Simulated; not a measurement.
# Ge6Si: results and run times by method

Ge6Si has 7 atoms, and is taken here as neutral and with spin multiplicity 3, which need not be its ground state. A run at the PBE0-D4/def2-SVP level (210 basis functions) took 77 s, on 4 threads of an Intel Xeon Platinum 8175M (Skylake). Every run below took under five minutes.

Neighbour distances: Ge–Ge 2.67 to 2.74 Å, Ge–Si 2.57 to 2.73 Å. Single points, computed with an electronic-structure code. Settings: def2-SVP (210 functions); unrestricted; no search from other starts. Each run used 4 threads of an Intel Xeon Platinum 8175M (Skylake).
- PBE-D4 (started from an earlier run): 2.8 min; energy −12747.98048 hartree
- r²SCAN-D4 (started from an earlier run): 61 s; energy −12749.90681 hartree
- PBE0-D4: 77 s; energy −12748.28685 hartree

No ratio to PBE-D4 is drawn for r²SCAN-D4 or PBE0-D4, because of different settings or a start from an earlier run.

The PBE0-D4 run was launched with `dft run in.yaml --threads 4 --pin off --events-out ev --progress --plain --max-ram 4787MiB`.

Each time is the wall time of a single run on a shared host, where other jobs can slow it. The times of the program are those of a development build of December 2026. Results belong to these settings; their convergence is not shown here.
